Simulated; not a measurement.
# How long does CCSD(T) take for CHNNaS?

CHNNaS has 5 atoms, and is taken here with a charge of +1 and with spin multiplicity 1. A run at the CCSD(T)/def2-TZVPP level (150 basis functions) took 24 s, on 2 threads of an Arm Neoverse V1. Every run below took under a minute.

Neighbour distances: Na–S 2.72 Å, C–S 1.60 Å, C–N 1.16 Å, N–H 1.00 Å. Single points, computed with an electronic-structure code. Settings: def2-TZVPP (150 functions). Hardware for each run: 2 threads of an Arm Neoverse V1.

| Method | Energy (hartree) | Correlation energy (hartree) | HOMO–LUMO gap (eV) | Wall time | Notes |
| --- | --- | --- | --- | --- | --- |
| PBE-D4 | −653.40965 | – | – | 1.6 s |  |
| r²SCAN-D4 | −653.69475 | – | – | 3.4 s |  |
| B3LYP-D4 | −653.83418 | – | – | 2.6 s |  |
| PBE0-D4 | −653.45158 | – | 6.34 | 2.2 s |  |
| ωB97M-V | −653.73430 | – | – | 7.0 s |  |
| CCSD(T) | −652.88638 | −0.72474 | – | 24 s | 8 frozen orbitals |

With matching settings and hardware, r²SCAN-D4 took about 2.1 times as long as PBE-D4, ωB97M-V about 4.2 times and CCSD(T) about 14 times.

The CCSD(T) run was launched with `dft run in.yaml --threads 2 --pin off --events-out ev --progress --plain --max-ram 4352MiB`.

Each time is the wall time of a single run on a shared host, where other jobs can slow it. The times of the program are those of a development build of December 2026. Unless noted, its times include a search for a lower state from other starts. Results belong to these settings; their convergence is not shown here.
